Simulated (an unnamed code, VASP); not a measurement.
# The cost of calculations on Si31S

The system is a supercell of composition Si31S.

Cell: 32 atoms, edges of 9.474 Å, angles of 109.5°, 20.46 Å³ per atom. Single points with forces, computed with the unnamed code. Settings: a 1×1×1 shifted k mesh; no spin polarisation. Each run used one NVIDIA H100 GPU and 2 threads of an AMD EPYC 7R13 (Zen 3).
- LDA (plane waves to 420 eV with PAW (an earlier set)): 2.4 s; gap 0.87 eV, largest force 0.027 eV/Å
- PBE (plane waves to 550 eV with PAW (an earlier set)): 2.6 s; gap 0.88 eV, largest force 0.035 eV/Å
- r²SCAN (plane waves to 500 eV with PAW (an earlier set)): 2.8 s; gap 0.92 eV, largest force 0.086 eV/Å

No ratio to PBE is drawn for r²SCAN, since the runs differ in settings.

Cell: 32 atoms, edges of 9.474 Å, angles of 109.5°, 20.46 Å³ per atom. Its atoms' positions may differ from those above. Single point with forces and stress, run with VASP 6.6.1. Settings: plane waves to 520 eV with PAW (S, Si); a 1×1×1 k mesh; no spin polarisation; HSE06 (PRECFOCK = Fast). Result: gap 0.97 eV, pressure −1.8 GPa, largest force 0.636 eV/Å.

The forces show that the atoms are well away from equilibrium. HSE06 includes a first step with PBE.

Another structure of this composition, at the start: 32 atoms, edges of 9.429 Å, angles of 109.5°, 20.16 Å³ per atom. Relaxation of the atoms, run with the unnamed code. Further output: fields on a grid. Settings: plane waves to 500 eV with PAW; a 2×2×2 shifted k mesh; no spin polarisation. r²SCAN took 3.1 min on 8 threads of an AMD EPYC (Zen 3). Result: gap 0.63 eV.

Each step of the HSE06 run was launched with `mpirun -np 1 vasp_gam > vasp.out`.

Each time is the wall time of a single run on a shared host, where other jobs can slow it. Other jobs may have used the GPU too. The unnamed code was a development build of December 2026, and later builds may differ in speed. Gaps lie between the cell's highest filled and lowest empty level on the k mesh. The 1×1×1 mesh is coarse, and a denser one would cost more. Results belong to these settings; their convergence is not shown here.
